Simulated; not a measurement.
# Cd2H2O3: results and run times by method

Cd2H2O3 has 7 atoms, and is taken here with a charge of +1 and with spin multiplicity 2. A run at the PBE0-D4/def2-TZVP level (185 basis functions) finished in 13 s, on 4 threads of an Arm Neoverse V1, building on an earlier run. Every run below took under a minute.

Neighbour distances: Cd–O 1.96 Å, O–H 0.97 Å. Single points, computed with an electronic-structure code. Settings: def2-TZVP (185 functions); unrestricted; no search from other starts; core potential; started from an earlier run. Each one ran with 4 threads of an Arm Neoverse V1.

| Method | Energy (hartree) | Wall time |
| --- | --- | --- |
| PBE-D4 | −561.98618 | 3.7 s |
| PBE0-D4 | −561.92766 | 13 s |

No ratio is drawn from the two times, because of a start from an earlier run.

The PBE0-D4 run was launched with `dft run in.yaml --threads 4 --pin off --events-out ev --progress --plain --max-ram 3916MiB`.

Times are wall-clock times, each measured once on a host shared with other jobs, which makes it rough. The program was a development build of December 2026, and later builds may differ in speed. Results belong to these settings; their convergence is not shown here.
